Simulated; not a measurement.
# Timings for Li33F31: PBEsol and HSE06

The system is a supercell of composition Li33F31 with a charge of +1 per cell. A run at the HSE06 level (64 atoms, 1×1×1 shifted k mesh) took 3.1 min, on 7 threads of an Arm Neoverse V2. Every run below took under five minutes.

Cell: 64 atoms, edges of 8.015 Å, angles of 90°, 8.05 Å³ per atom. Single point with forces, populations and analysis of states, computed with an electronic-structure code. Settings: plane waves to 420 eV with PAW; a 1×1×1 shifted k mesh; spin-polarised; symmetry off. HSE06 took 3.1 min on 7 threads of an Arm Neoverse V2. Result: gap 2.66 eV, largest force 0.031 eV/Å, net moment 1.00 μB.

Starting cell: 64 atoms, edges of 8.015 Å, angles of 90°, 8.05 Å³ per atom. Its atoms' positions may differ from those above. Relaxation of the atoms, computed with an electronic-structure code. Further output: populations. Settings: plane waves to 420 eV with PAW; a 1×1×1 shifted k mesh; spin-polarised; symmetry off. PBEsol took 94 s on 7 threads of an Arm Neoverse V2. Result: gap 1.82 eV, net moment 1.00 μB.

The HSE06 run was launched with `dft run in.yaml --threads 7 --pin off --max-ram 13300MiB --runs-dir r --events-out ev --progress --plain`.

Times are wall-clock times, each measured once on a host shared with other jobs, which makes it rough. The times of the program are those of a development build of December 2026. With spin, its times can include a search for a lower state. Gaps lie between the cell's highest filled and lowest empty level on the k mesh. The 1×1×1 mesh is coarse, and a denser one would cost more. The results hold for the settings shown, and need not be converged.
